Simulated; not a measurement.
# The cost of calculations on C3H8O2Si

C3H8O2Si has 14 atoms, and is taken here as neutral and with spin multiplicity 1. A geometry optimisation at the PBE0-D4/6-31G level (74 basis functions) needed 60 s, on 1 thread of an Arm Neoverse V1.

Neighbour distances at the start include: Si–O 1.59 to 1.67 Å, C–O 1.42 Å, C–C 1.29 to 1.49 Å, Si–H 1.44 to 1.49 Å. Geometry optimisations, computed with an electronic-structure code.
- PBE-D4 (cc-pVDZ, 128 functions): 42 s on 2 threads of an Arm Neoverse V2; energy −558.66461 hartree, dipole 0.92 D
- PBE0-D4 (6-31G, 74 functions): 60 s on 1 thread of an Arm Neoverse V1; energy −558.55341 hartree, dipole 0.69 D

No ratio is drawn from the two times, since the runs differ in hardware and settings.

The PBE0-D4/6-31G run was launched with `dft run input.yaml --threads 1 --pin off --max-ram 2048MiB --backend cpu --events-out ev --progress --plain --runs-dir out`.

Each time is the wall time of a single run on a shared host, where other jobs can slow it. The program was a development build of December 2026, and later builds may differ in speed. Unless noted, its times include a search for a lower state from other starts. The results hold for the settings shown, and need not be converged.
